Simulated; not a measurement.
W2Si2 at 10 levels of theory: results, times and hardware

W2Si2 has 4 atoms, and is taken here as neutral and with spin multiplicity 1. A run at the CCSD(T)/def2-TZVPP level (196 basis functions) finished in 37 s, on 4 threads of an Arm Neoverse V1, building on an earlier run. Every run below took under a minute.

Neighbour distances: W–W 2.19 Å, W–Si 2.40 Å. Single points, run with an electronic-structure code. Settings: no search from other starts; core potential; started from an earlier run. Hardware for each run: 4 threads of an Arm Neoverse V1.

Method      Basis                       Energy (hartree)  Correlation energy (hartree)  HOMO–LUMO gap (eV)  Wall time  Notes
PBE-D4      def2-TZVP (154 functions)   −712.93739        –                             1.58                2.0 s
r²SCAN-D4   def2-TZVP (154 functions)   −713.12468        –                             1.97                4.8 s
HF          def2-TZVP (154 functions)   −710.43615        –                             7.27                3.4 s
HSE06-D4    def2-TZVP (154 functions)   −712.83132        –                             2.66                2.8 s
r²SCAN0-D4  def2-TZVP (154 functions)   −712.97198        –                             3.59                5.5 s
ωB97M-V     def2-TZVP (154 functions)   −712.83701        –                             6.92                10 s
PBE-QIDH    def2-TZVP (154 functions)   −712.45437        –                             –                   5.5 s      10 frozen orbitals
MP2         def2-TZVP (154 functions)   −711.67037        −1.23421                      –                   2.5 s      10 frozen orbitals
RPA@PBE     def2-TZVP (154 functions)   −711.85117        −1.47861                      –                   4.8 s      10 frozen orbitals
CCSD(T)     def2-TZVPP (196 functions)  −711.71875        −1.27708                      –                   37 s       10 frozen orbitals

No ratio to PBE-D4/def2-TZVP is drawn for the higher levels, because of different settings or a start from an earlier run.

The CCSD(T)/def2-TZVPP run was launched with:
    dft run in.yaml --threads 4 --pin off --events-out ev --progress --plain --max-ram 3916MiB

Each time is the wall time of a single run on a shared host, where other jobs can slow it. The program was a development build of December 2026, and later builds may differ in speed. Results belong to these settings; their convergence is not shown here.
